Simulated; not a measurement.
The cost of calculations on C3H9Cl3SiSn

C3H9Cl3SiSn (SMILES C[Si](C)(C)[Sn]([Cl])([Cl])[Cl]) has 17 atoms, and is taken here as neutral and with spin multiplicity 1. A run at the CCSD(T)/def2-TZVPP level (437 basis functions) took 37 s, on one NVIDIA H100 GPU and 4 threads of an AMD EPYC 7R13 (Zen 3). Every run below took under a minute.

Neighbour distances: Sn–Cl 2.33 Å, Sn–Si 2.59 Å, Si–C 1.86 Å, C–H 1.09 Å. Single points, run with an electronic-structure code. Settings: core potential. Each one ran with one NVIDIA H100 GPU and 4 threads of an AMD EPYC 7R13 (Zen 3).

Method     Basis                       Energy (hartree)  Correlation energy (hartree)  HOMO–LUMO gap (eV)  Dipole (D)  Wall time  Notes
BLYP-D4    def2-TZVPP (437 functions)  −2004.32656       –                             4.34                –           3.1 s
revPBE-D4  def2-TZVPP (437 functions)  −2004.17236       –                             4.45                –           3.1 s
B97M-V     def2-TZVPP (437 functions)  −2004.01619       –                             5.08                –           3.9 s
r²SCAN-D4  def2-TZVPP (437 functions)  −2004.33470       –                             4.91                6.34        4.5 s      also forces
HSE06-D4   def2-TZVPP (437 functions)  −2003.69705       –                             5.65                –           3.1 s
PBE0-D4    def2-TZVPP (437 functions)  −2003.73674       –                             6.40                –           3.9 s
ωB97X-V    def2-TZVPP (437 functions)  −2004.13669       –                             10.63               –           3.9 s
PBE-QIDH   def2-TZVPP (437 functions)  −2003.17474       –                             –                   –           4.2 s      27 frozen orbitals
MP2        def2-QZVPP (803 functions)  −2001.83749       −1.85305                      –                   –           7.0 s      27 frozen orbitals
RPA@PBE    def2-TZVPP (437 functions)  −2002.31471       −2.48710                      –                   –           7.0 s      27 frozen orbitals
CCSD(T)    def2-TZVPP (437 functions)  −2001.61395       −1.68490                      –                   –           37 s       27 frozen orbitals

No ratio to BLYP-D4/def2-TZVPP is drawn for the higher levels, because of different settings or a GPU on a shared host.

The CCSD(T)/def2-TZVPP run was launched with:
    dft run in.yaml --threads 4 --pin off --events-out ev --progress --plain --max-ram 46080MiB --backend cuda --devices 0, --max-vram 37GiB

Times are wall-clock times, each measured once on a host shared with other jobs, which makes it rough. Other jobs may have used the GPU too. The program was a development build of December 2026, and later builds may differ in speed. Unless noted, its times include a search for a lower state from other starts. Results belong to these settings; their convergence is not shown here.
